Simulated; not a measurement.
# AlBHS at 13 levels of theory: results, times and hardware

AlBHS has 4 atoms, and is taken here as neutral and with spin multiplicity 6, which need not be its ground state. A run at the CCSDT(Q)/cc-pVDZ level (55 basis functions) took 48 s, on 1 thread of an Intel Xeon at 2.6 GHz.

Neighbour distances: Al–S 2.32 Å, B–S 1.76 Å, Al–B 2.09 Å, B–H 1.18 Å. Single points, run with an electronic-structure code. Settings: cc-pVDZ (55 functions). Each one ran with 1 thread of an Intel Xeon at 2.6 GHz.

| Method | Energy (hartree) | Correlation energy (hartree) | Dipole (D) | Wall time | Notes |
| --- | --- | --- | --- | --- | --- |
| PBE | −665.44805 | – | – | 6.5 s | unrestricted |
| revPBE | −665.67154 | – | – | 6.5 s | unrestricted |
| r²SCAN | −665.73793 | – | 1.22 | 10 s | unrestricted; also forces |
| HF | −664.50909 | – | – | 2.3 s | unrestricted |
| B3LYP | −665.82575 | – | – | 2.3 s | unrestricted |
| CAM-B3LYP | −665.77599 | – | – | 2.9 s | unrestricted |
| ωB97M-V | −665.72710 | – | 1.44 | 8.5 s | unrestricted; also forces |
| B2PLYP | −665.49847 | – | – | 3.1 s | 11 frozen orbitals; unrestricted |
| MP2 | −664.70486 | −0.20382 | – | 3.2 s | 11 frozen orbitals; restricted open-shell |
| RPA@PBE | −664.87321 | −0.38692 | – | 10 s | 11 frozen orbitals; unrestricted |
| MRCISD+Q(13,11) | −664.74438 | – | – | 26 s | frozen core; restricted open-shell |
| CCSD(T) | −664.74643 | −0.23735 | – | 9.0 s | 11 frozen orbitals; unrestricted; also forces |
| CCSDT(Q) | −664.74826 | −0.23917 | – | 48 s | 11 frozen orbitals; unrestricted |

No ratio to PBE is drawn for the higher levels, because of different settings or searches for a lower state. CCSDT(Q) lies 1.83 millihartree below CCSD(T). A busy host probably lengthened the run of HF.

The CCSDT(Q) run was launched with `dft run in.yaml --threads 1 --pin off --events-out ev --progress --plain --max-ram 2393MiB`.

Times are wall-clock times, each measured once on a host shared with other jobs, which makes it rough. The times of the program are those of a development build of December 2026. Unless noted, its times include a search for a lower state from other starts. Results belong to these settings; their convergence is not shown here.
